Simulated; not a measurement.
# C2H6AlB: results and run times by method

C2H6AlB (SMILES [AlH2][CH]1BC1) has 10 atoms, and is taken here as neutral and with spin multiplicity 1. A run at the CCSD(T)/def2-TZVPP level (219 basis functions) finished in 24 s, on 2 threads of an AMD EPYC 9R45 (Zen 5). Every run below took under a minute.

Neighbour distances include: Al–C 1.92 Å, C–C 1.57 Å, B–C 1.51 Å, Al–H 1.59 Å. Single points, run with an electronic-structure code. Settings: def2-TZVPP (219 functions). Each one ran with 2 threads of an AMD EPYC 9R45 (Zen 5).
- PBE-D4: 1.1 s; energy −346.78186 hartree
- r²SCAN-D4: 1.9 s; energy −346.97841 hartree
- B3LYP-D4: 1.4 s; energy −347.11899 hartree
- PBE0-D4: 1.4 s; energy −346.82656 hartree, HOMO–LUMO gap 5.74 eV
- ωB97M-V: 3.4 s; energy −346.99581 hartree
- CCSD(T) (8 frozen orbitals): 24 s; energy −346.38413 hartree, correlation energy −0.57802 hartree

On like hardware and at like settings, r²SCAN-D4 took about 1.7 times as long as PBE-D4, ωB97M-V about 3.0 times and CCSD(T) about 22 times.

The CCSD(T) run was launched with `dft run in.yaml --threads 2 --pin off --events-out ev --progress --plain --max-ram 4352MiB`.

Each time is the wall time of a single run on a shared host, where other jobs can slow it. The program was a development build of December 2026, and later builds may differ in speed. Unless noted, its times include a search for a lower state from other starts. Results belong to these settings; their convergence is not shown here.
